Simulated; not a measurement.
# Cd2Pb30F64 at 2 levels of theory: results, times and hardware

The system is a supercell of composition Cd2Pb30F64. A run at the HSE06 level (96 atoms, 1×1×1 shifted k mesh) took 92 s, on one NVIDIA GB300 GPU and 8 threads of an Arm Neoverse V2.

Cell: 96 atoms, edges of 11.797 Å, angles of 90°, 17.10 Å³ per atom. Single points with forces, populations and analysis of states, computed with an electronic-structure code. Settings: a 1×1×1 shifted k mesh; no spin polarisation; symmetry off. Each run used one NVIDIA GB300 GPU and 8 threads of an Arm Neoverse V2.

| Method | Basis | Gap (eV) | Largest force (eV/Å) | Wall time |
| --- | --- | --- | --- | --- |
| r²SCAN | PAW, 500 eV | 4.87 | 0.043 | 11 s |
| HSE06 | PAW, 420 eV | 5.78 | 0.008 | 92 s |

No cost ratio is given, since the runs differ in settings.

The HSE06 run was launched with `dft run in.yaml --threads 8 --pin off --max-ram 118750MiB --runs-dir r --events-out ev --progress --plain --backend cuda --devices 0,`.

Each time is the wall time of a single run on a host shared with other jobs, which makes it rough. Other jobs may have used the GPU too. The times of the program are those of a development build of December 2026. Gaps lie between the cell's highest filled and lowest empty level on the k mesh. The results hold for the settings shown, and need not be converged.
